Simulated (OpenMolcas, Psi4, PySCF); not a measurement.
# The cost of calculations on C2HN2

C2HN2 (SMILES [N]=CC#N) has 5 atoms, and is taken here as neutral and with spin multiplicity 2. A run at the CCSD(T)/ANO-L-VDZ level (38 basis functions) needed 5.7 s in OpenMolcas, on 1 thread of an Arm Neoverse V1.

Neighbour distances: C–N 1.14 to 1.22 Å, C–C 1.44 Å, C–H 1.10 Å. Single points, run with OpenMolcas 26.06. Each one ran with 1 thread of an Arm Neoverse V1.

| Method | Basis | Energy (hartree) | Dipole (D) | Wall time | Notes |
| --- | --- | --- | --- | --- | --- |
| PBE | 6-311+G** (94 functions) | −186.04120 | 2.53 | 48 s | unrestricted; also forces |
| HF | 6-311+G** (94 functions) | −185.19925 | 2.75 | 16 s | unrestricted; also forces |
| B3LYP | 6-31G* (62 functions) | −186.20912 | 2.48 | 26 s | unrestricted; Cartesian functions; also forces |
| PBE0 | def2-SVP (61 functions) | −185.84750 | 2.48 | 24 s | unrestricted; also forces |
| CCSD(T) | ANO-L-VDZ (38 functions) | −185.46345 | – | 5.7 s | 4 frozen orbitals; restricted open-shell |

No ratio to PBE/6-311+G** is drawn for B3LYP/6-31G*, PBE0/def2-SVP or CCSD(T)/ANO-L-VDZ, since the runs differ in settings. ⟨S²⟩ of the unrestricted determinant reaches 1.10, against 0.75 for a pure spin state.

The geometry is the same as above. Single points with forces, computed with PySCF 2.14.0. Settings: unrestricted. Each one ran with 1 thread of an Arm Neoverse V2.

| Method | Basis | Energy (hartree) | Correlation energy (hartree) | Dipole (D) | Notes |
| --- | --- | --- | --- | --- | --- |
| PBE | 6-311+G** (94 functions) | −186.04120 | – | 2.53 |  |
| HF | 6-311+G** (94 functions) | −185.19925 | – | 2.75 |  |
| PBE0 | def2-SVP (61 functions) | −185.84750 | – | 2.48 |  |
| MP2 | STO-3G (21 functions) | −182.97826 | −0.19127 | – | 4 frozen orbitals |

No ratio to PBE/6-311+G** is drawn for PBE0/def2-SVP or MP2/STO-3G, since the runs differ in settings. ⟨S²⟩ of the unrestricted determinant reaches 1.29, against 0.75 for a pure spin state.

The geometry is the same as above. Single points, computed with Psi4 1.11. Settings: unrestricted.

| Method | Basis | Energy (hartree) | Dipole (D) | Hardware | Notes |
| --- | --- | --- | --- | --- | --- |
| PBE | 6-311+G** (94 functions) | −186.04120 | 2.53 | 1 thread, Intel Xeon Platinum 8488C (Sapphire Rapids) | also forces |
| M11-L | 2ZaPa-NR (78 functions) | −186.19078 | 2.51 | 1 thread, Intel Xeon Platinum 8488C (Sapphire Rapids) | density fitting |
| PBE0 | def2-SVP (61 functions) | −185.84750 | 2.48 | 1 thread, AMD EPYC 9R45 (Zen 5) |  |

No ratio to PBE/6-311+G** is drawn for M11-L/2ZaPa-NR or PBE0/def2-SVP, since the runs differ in hardware or settings.

The CCSD(T)/ANO-L-VDZ run was launched with `pymolcas mol.input > mol.log`.

Each time is the wall time of a single run on a shared host, where other jobs can slow it. Results belong to these settings; their convergence is not shown here.
